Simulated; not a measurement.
C5H6NOP at 3 levels of theory: results, times and hardware

C5H6NOP (SMILES COc1cpccn1) has 14 atoms, and is taken here as neutral and with spin multiplicity 1. A run at the CCSD(T)/def2-SVP level (146 basis functions) needed 35 s, on 4 threads of an Arm Neoverse V1. Every run below took under a minute.

Neighbour distances include: C–P 1.72 to 1.74 Å, C–O 1.34 to 1.41 Å, C–N 1.32 to 1.33 Å, C–C 1.39 to 1.41 Å. Single points, run with an electronic-structure code. Each run used 4 threads of an Arm Neoverse V1.

Method   Basis                       Energy (hartree)  Correlation energy (hartree)  Wall time  Notes
MP2      def2-TZVPP (343 functions)  −664.36298        −1.37135                      11 s       12 frozen orbitals
CCSD(T)  def2-SVP (146 functions)    −663.71365        −1.20652                      35 s       12 frozen orbitals

No cost ratio is given, since the runs differ in settings.

Another geometry was used too. Neighbour distances include: C–P 1.72 to 1.74 Å, C–O 1.35 to 1.41 Å, C–N 1.32 Å, C–C 1.38 to 1.40 Å. Single point, run with an electronic-structure code. Settings: def2-SVP (146 functions); no search from other starts. r²SCAN-D4 took 2.3 s on 4 threads of an Arm Neoverse V1. Result: energy −664.90281 hartree.

The CCSD(T)/def2-SVP run was launched with:
    dft run input.yaml --threads 4 --pin off --max-ram 7830MiB --events-out events.jsonl --progress --plain --runs-dir runs

Each time is the wall time of a single run on a shared host, where other jobs can slow it. The program was a development build of December 2026, and later builds may differ in speed. Unless noted, its times include a search for a lower state from other starts. Results belong to these settings; their convergence is not shown here.
